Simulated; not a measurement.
C2H5FGe: results and run times by method

C2H5FGe (SMILES FC=[CH][GeH3]) has 9 atoms, and is taken here as neutral and with spin multiplicity 1. A run at the CCSD(T)/def2-TZVPP level (211 basis functions) needed 70 s, on 4 threads of an Arm Neoverse V2. Every run below took under five minutes.

Neighbour distances include: Ge–C 1.93 Å, C–F 1.34 Å, C–C 1.32 Å, Ge–H 1.54 Å. Single points, computed with an electronic-structure code. Hardware for each run: 4 threads of an Arm Neoverse V2.

Method     Basis                       Energy (hartree)  Correlation energy (hartree)  HOMO–LUMO gap (eV)  Dipole (D)  Wall time  Notes
PBE-D4     def2-TZVPP (211 functions)  −2255.58591       –                             5.43                0.74        1.4 s      also forces
r²SCAN-D4  def2-TZVPP (211 functions)  −2256.00276       –                             5.88                0.80        3.0 s      also forces
PBE0-D4    def2-TZVPP (211 functions)  −2255.64921       –                             7.66                –           1.7 s
ωB97M-V    def2-TZVPP (211 functions)  −2255.91470       –                             12.03               0.91        7.0 s      also forces
ωB97X-V    def2-TZVPP (211 functions)  −2255.85400       –                             12.26               –           4.8 s
B2PLYP     def2-TZVPP (211 functions)  −2255.60503       –                             –                   –           3.0 s      12 frozen orbitals
MP2        def2-QZVPP (410 functions)  −2254.67945       −1.14010                      –                   –           12 s       12 frozen orbitals
CCSD(T)    def2-TZVPP (211 functions)  −2254.38080       −0.89150                      –                   –           70 s       12 frozen orbitals

With matching settings and hardware, r²SCAN-D4/def2-TZVPP took about 2.0 times as long as PBE-D4/def2-TZVPP, and ωB97M-V/def2-TZVPP about 4.9 times. No ratio to PBE-D4/def2-TZVPP is drawn for the other higher levels, since the runs differ in settings.

The CCSD(T)/def2-TZVPP run was launched with:
    dft run in.yaml --threads 4 --pin off --events-out ev --progress --plain --max-ram 10444MiB

Each time is the wall time of a single run on a host shared with other jobs, which makes it rough. The times of the program are those of a development build of December 2026. Unless noted, its times include a search for a lower state from other starts. Results belong to these settings; their convergence is not shown here.
